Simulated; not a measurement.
ZrH2Cl2F2 at 2 levels of theory: results, times and hardware

ZrH2Cl2F2 has 7 atoms, and is taken here as neutral and with spin multiplicity 1. A geometry optimisation at the PBE0-D4/def2-SVP level (105 basis functions) finished in 32 s, on 2 threads of an Arm Neoverse V2. Every run below took under a minute.

Neighbour distances at the start: Zr–Cl 2.33 to 2.47 Å, Zr–F 1.88 Å, H–H 0.72 Å. No bond of normal length joins ZrCl2F2 and H2, which come within 2.58 Å. Geometry optimisation, run with an electronic-structure code. Settings: def2-SVP (105 functions); core potential. PBE0-D4 took 32 s on 2 threads of an Arm Neoverse V2. Result: energy −1167.69585 hartree, dipole 1.11 D.

Neighbour distances at the start: Zr–Cl 2.34 to 2.47 Å, Zr–F 1.89 Å, H–H 0.72 Å. No bond of normal length joins ZrCl2F2 and H2, which come within 2.58 Å. Geometry optimisation, computed with an electronic-structure code. Settings: def2-SVP (105 functions); core potential. r²SCAN-D4 took 16 s on 4 threads of an AMD EPYC 7R32 (Zen 2). Result: energy −1168.09173 hartree, dipole 1.22 D.

The PBE0-D4 run was launched with:
    dft run input.yaml --threads 2 --pin off --max-ram 3072MiB --backend cpu --events-out ev --progress --plain --runs-dir out

Each time is the wall time of a single run on a shared host, where other jobs can slow it. The program was a development build of December 2026, and later builds may differ in speed. Unless noted, its times include a search for a lower state from other starts. Results belong to these settings; their convergence is not shown here.
